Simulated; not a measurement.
Timings for C2H3F2GaO: ωB97 and BHLYP

C2H3F2GaO (SMILES F[C]1(F)O[CH2][GaH]1) has 9 atoms, and is taken here as neutral and with spin multiplicity 3, which need not be its ground state. A run at the BHLYP/def2-SVPD level (171 basis functions) took 34 s, on 4 threads of an Arm Neoverse N1. Every run below took under a minute.

Neighbour distances include: Ga–C 2.00 to 2.04 Å, C–F 1.36 Å, C–O 1.38 to 1.44 Å, Ga–H 1.56 Å. Single point with forces, computed with an electronic-structure code. Settings: cc-pVDZ (112 functions); unrestricted. ωB97 took 32 s on 4 threads of an Arm Neoverse N1. Result: energy −2277.64124 hartree, dipole 1.08 D.

Another geometry was used too. Neighbour distances include: Ga–O 2.30 Å, Ga–C 1.88 to 1.93 Å, C–F 1.44 to 1.53 Å, C–O 1.26 to 1.49 Å. The geometry need not be a minimum. Single point with forces, run with an electronic-structure code. Settings: def2-SVPD (171 functions); unrestricted. BHLYP took 34 s on 4 threads of an Arm Neoverse N1. Result: energy −2276.80552 hartree, dipole 5.94 D.

The BHLYP/def2-SVPD run was launched with:
    dft run in.yaml --threads 4 --pin off --events-out ev --progress --plain --max-ram 10444MiB

Times are wall-clock times, each measured once on a host shared with other jobs, which makes it rough. The program was a development build of December 2026, and later builds may differ in speed. Unless noted, its times include a search for a lower state from other starts. Results belong to these settings; their convergence is not shown here.
